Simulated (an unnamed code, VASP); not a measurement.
# What PBE and HSE06 cost for AlBAs2

The system is a crystal of composition AlBAs2. A run at the HSE06 level (8 atoms, 4×2×4 k mesh) finished in 6.3 min in the unnamed code, on 4 threads of an Intel Xeon at 2.5 GHz (Skylake/Cascade Lake).

Cell: 8 atoms, space group Pmn2_1, edges of 3.664, 7.502 and 5.230 Å, angles of 90°, 17.97 Å³ per atom. Single points with forces, stress and bands on a path, run with the unnamed code. Settings: no spin polarisation. Each one ran with 4 threads of an Intel Xeon at 2.5 GHz (Skylake/Cascade Lake).
- PBE (plane waves to 420 eV with PAW; 8×4×6 mesh): 35 s; gap 0.53 eV, pressure 1.8 GPa, largest force 0.157 eV/Å
- r²SCAN (plane waves to 500 eV with PAW; 8×4×6 mesh): 49 s; gap 0.83 eV, pressure 0.0 GPa, largest force 0.007 eV/Å
- HSE06 (plane waves to 420 eV with PAW; 4×2×4 mesh): 6.3 min; gap 1.17 eV, pressure −0.3 GPa, largest force 0.125 eV/Å
- PBE0 (plane waves to 420 eV with PAW; 4×2×4 mesh): 4.9 min; gap 1.85 eV, pressure −0.5 GPa, largest force 0.118 eV/Å

No ratio to PBE is drawn for r²SCAN, HSE06 or PBE0, since the runs differ in settings.

Starting cell: 8 atoms, space group Pmn2_1, edges of 3.684, 7.555 and 5.261 Å, angles of 90°, 18.31 Å³ per atom. Relaxation of cell and atoms, computed with VASP 6.6.1. Settings: plane waves to 550 eV with PAW (Al, As, B); a 6×4×4 k mesh; no spin polarisation; r²SCAN. Result: relaxed volume 17.98 Å³/atom, gap 0.83 eV.

The HSE06 run was launched with `dft run input.yaml --threads 4 --pin off --max-ram 6451MiB --backend cpu --events-out ev --progress --plain --runs-dir out`.

Times are wall-clock times, each measured once on a host shared with other jobs, which makes it rough. The times of the unnamed code are those of a development build of December 2026. Gaps are read on the k mesh, which can miss the band edges. Results belong to these settings; their convergence is not shown here.
